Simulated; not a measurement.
# How long does r²SCAN take for Be2IrPt?

The system is a crystal of composition Be2IrPt. A relaxation of cell and atoms at the r²SCAN level (4 atoms, 14×14×14 k mesh) needed 76 s, on 1 thread of an Arm Neoverse V1. Every run below took under five minutes.

Starting cell: 4 atoms, space group Fm-3m, edges of 3.984 Å, angles of 60°, 11.18 Å³ per atom. Relaxations of cell and atoms, run with an electronic-structure code. Settings: a 14×14×14 k mesh; no spin polarisation.

| Method | Basis | Relaxed volume (Å³/atom) | Gap (eV) | Wall time | Hardware |
| --- | --- | --- | --- | --- | --- |
| PBE | PAW, 420 eV | 11.16 | none | 39 s | 1 thread, Arm Neoverse N1 |
| r²SCAN | PAW, 500 eV | 10.98 | none | 76 s | 1 thread, Arm Neoverse V1 |

No ratio is drawn from the two times, since the runs differ in hardware and settings.

The r²SCAN run was launched with `dft run input.yaml --threads 1 --pin off --max-ram 2560MiB --backend cpu --events-out ev --progress --plain --runs-dir out`.

Each time is the wall time of a single run on a host shared with other jobs, which makes it rough. The times of the program are those of a development build of December 2026. The results hold for the settings shown, and need not be converged.
